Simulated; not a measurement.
# La3InC: results and run times by method

The system is a crystal of composition La3InC. A relaxation of cell and atoms at the r²SCAN level (5 atoms, 8×8×8 k mesh) took 3.0 min, on 1 thread of an Arm Neoverse N1. Every run below took under five minutes.

Starting cell: 5 atoms, space group Pm-3m, edges of 5.249 Å, angles of 90°, 28.93 Å³ per atom. Relaxations of cell and atoms, computed with an electronic-structure code. Settings: an 8×8×8 k mesh; no spin polarisation. Each one ran with 1 thread of an Arm Neoverse N1.
- PBE (plane waves to 420 eV with PAW): 78 s; relaxed volume 28.87 Å³/atom, no gap
- r²SCAN (plane waves to 500 eV with PAW): 3.0 min; relaxed volume 29.02 Å³/atom, no gap

No cost ratio is given, since the runs differ in settings.

The r²SCAN run was launched with `dft run input.yaml --threads 1 --pin off --max-ram 2560MiB --backend cpu --events-out ev --progress --plain --runs-dir out`.

Each time is the wall time of a single run on a shared host, where other jobs can slow it. The program was a development build of December 2026, and later builds may differ in speed. Results belong to these settings; their convergence is not shown here.
